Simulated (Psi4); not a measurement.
# How long does B3LYP take for BNH3S?

BNH3S has 6 atoms, and is taken here with a charge of +1 and with spin multiplicity 1. A run at the B3LYP/def2-SVPD level (91 basis functions) finished in 14 s in Psi4, on 1 thread of an Intel Xeon 6975P-C (Granite Rapids). Every run below took under a minute.

Neighbour distances: B–S 1.78 Å, B–N 1.38 Å, S–H 1.36 Å, N–H 1.01 Å. Single points, computed with Psi4 1.11. Settings: def2-SVPD (91 functions). Hardware for each run: 1 thread of an Intel Xeon 6975P-C (Granite Rapids).
- M06-L: 21 s; energy −479.12371 hartree, HOMO–LUMO gap 2.35 eV
- B3LYP (also forces): 14 s; energy −479.14854 hartree, HOMO–LUMO gap 2.96 eV
- M06-2X (also forces): 25 s; energy −479.07221 hartree, HOMO–LUMO gap 5.47 eV
- PBE0 (also forces): 13 s; energy −478.88740 hartree, HOMO–LUMO gap 3.50 eV

No ratio to M06-L is drawn for B3LYP, M06-2X or PBE0, since the runs differ in settings.

The B3LYP run was launched with `python bh3ns_ase.py`.

Each time is the wall time of a single run on a shared host, where other jobs can slow it. Results belong to these settings; their convergence is not shown here.
